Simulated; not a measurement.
# C3H4FLi at 2 levels of theory: results, times and hardware

C3H4FLi has 9 atoms, and is taken here as neutral and with spin multiplicity 1. A run at the r²SCAN-D4/def2-SVP level (85 basis functions) took 2.5 s, on 2 threads of an Intel Xeon at 2.5 GHz (Skylake/Cascade Lake). Every run below took under ten seconds.

Neighbour distances: C–C 1.22 to 1.41 Å, Li–C 1.96 to 2.32 Å, F–H 1.00 Å, C–H 1.06 to 1.09 Å. No bond of normal length joins C3H3Li and HF, which come within 1.58 Å. Single points, computed with an electronic-structure code. Each one ran with 2 threads of an Intel Xeon at 2.5 GHz (Skylake/Cascade Lake).

| Method | Basis | Energy (hartree) | Wall time | Notes |
| --- | --- | --- | --- | --- |
| r²SCAN-D4 | def2-SVP (85 functions) | −223.70289 | 2.5 s | no search from other starts |
| HF | STO-3G (29 functions) | −219.70787 | 0.35 s |  |

No cost ratio is given, since the runs differ in settings.

The r²SCAN-D4/def2-SVP run was launched with `dft run input.yaml --threads 2 --pin off --max-ram 4350MiB --events-out events.jsonl --progress --plain --runs-dir runs`.

Each time is the wall time of a single run on a host shared with other jobs, which makes it rough. The times of the program are those of a development build of December 2026. Unless noted, its times include a search for a lower state from other starts. The results hold for the settings shown, and need not be converged.
